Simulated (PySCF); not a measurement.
# EuBr4: results and run times by method

EuBr4 has 5 atoms, and is taken here with a charge of −1 and with spin multiplicity 1. A run at the CAM-B3LYP level (161 basis functions) finished in 18 s in PySCF, on 4 threads of an Arm Neoverse V2, building on an earlier run. Every run below took under a minute.

Neighbour distances: Eu–Br 2.73 Å. Single points with forces, run with PySCF 2.14.0. Settings: Eu lcecp-1-SVP with ECP52, Br def2-SVP (161 functions); density fitting; 6 f electrons in the core, outside the multiplicity; started from an earlier run. Each one ran with 4 threads of an Arm Neoverse V2.

| Method | Energy (hartree) | HOMO–LUMO gap (eV) | Wall time |
| --- | --- | --- | --- |
| r²SCAN | −10331.14400 | 5.73 | 8.4 s |
| CAM-B3LYP | −10331.61585 | 9.22 | 18 s |

No cost ratio is given, because of a start from an earlier run.

The CAM-B3LYP run was launched with `OMP_NUM_THREADS=4 python run.py`.

Times are wall-clock times, each measured once on a host shared with other jobs, which makes it rough. Results belong to these settings; their convergence is not shown here.
